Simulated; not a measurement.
# What PBE0 and CCSD(T) cost for GaSiHOClF

GaSiHOClF has 6 atoms, and is taken here as neutral and with spin multiplicity 1. A run at the CCSD(T)/def2-SVP level (101 basis functions) took 18 s, on 1 thread of an Arm Neoverse V1. Every run below took under a minute.

Neighbour distances include: Ga–Cl 2.54 Å, Ga–F 2.13 Å, Si–Cl 2.27 Å, Si–F 1.74 Å. Single points, run with an electronic-structure code. Each one ran with 1 thread of an Arm Neoverse V1.

| Method | Basis | Energy (hartree) | Correlation energy (hartree) | HOMO–LUMO gap (eV) | Dipole (D) | Wall time | Notes |
| --- | --- | --- | --- | --- | --- | --- | --- |
| PBE0 | def2-TZVPD (232 functions) | −2849.76738 | – | 5.30 | 6.39 | 22 s | also forces |
| MP2 | def2-TZVPP (208 functions) | −2847.81241 | −1.00045 | – | – | 12 s | 21 frozen orbitals |
| CCSD(T) | def2-SVP (101 functions) | −2846.90026 | −0.83137 | – | – | 18 s | 21 frozen orbitals |

No ratio to PBE0/def2-TZVPD is drawn for MP2/def2-TZVPP or CCSD(T)/def2-SVP, since the runs differ in settings.

The CCSD(T)/def2-SVP run was launched with `dft run input.yaml --threads 1 --pin off --max-ram 2610MiB --events-out events.jsonl --progress --plain --runs-dir runs`.

Each time is the wall time of a single run on a host shared with other jobs, which makes it rough. The times of the program are those of a development build of December 2026. Unless noted, its times include a search for a lower state from other starts. The results hold for the settings shown, and need not be converged.
